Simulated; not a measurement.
# How long does r²SCAN take for C8H11N?

C8H11N (SMILES CNC12C=CCC1C=C2) has 20 atoms, and is taken here as neutral and with spin multiplicity 1. A run at the r²SCAN-D4/def2-SVP level (181 basis functions) took 2.1 s, on 4 threads of an AMD EPYC 7R43 (Zen 3).

Neighbour distances: C–N 1.44 to 1.45 Å, C–C 1.32 to 1.59 Å, N–H 1.02 Å, C–H 1.07 to 1.10 Å. Single points, run with an electronic-structure code. Each run used 4 threads of an AMD EPYC 7R43 (Zen 3).

| Method | Basis | Energy (hartree) | Wall time | Notes |
| --- | --- | --- | --- | --- |
| r²SCAN-D4 | def2-SVP (181 functions) | −365.64808 | 2.1 s | no search from other starts |
| HF | STO-3G (56 functions) | −359.30071 | 0.34 s |  |

No ratio is drawn from the two times, since the runs differ in settings.

The r²SCAN-D4/def2-SVP run was launched with `dft run input.yaml --threads 4 --pin off --max-ram 8700MiB --events-out events.jsonl --progress --plain --runs-dir runs`.

Each time is the wall time of a single run on a shared host, where other jobs can slow it. The program was a development build of December 2026, and later builds may differ in speed. Unless noted, its times include a search for a lower state from other starts. The results hold for the settings shown, and need not be converged.
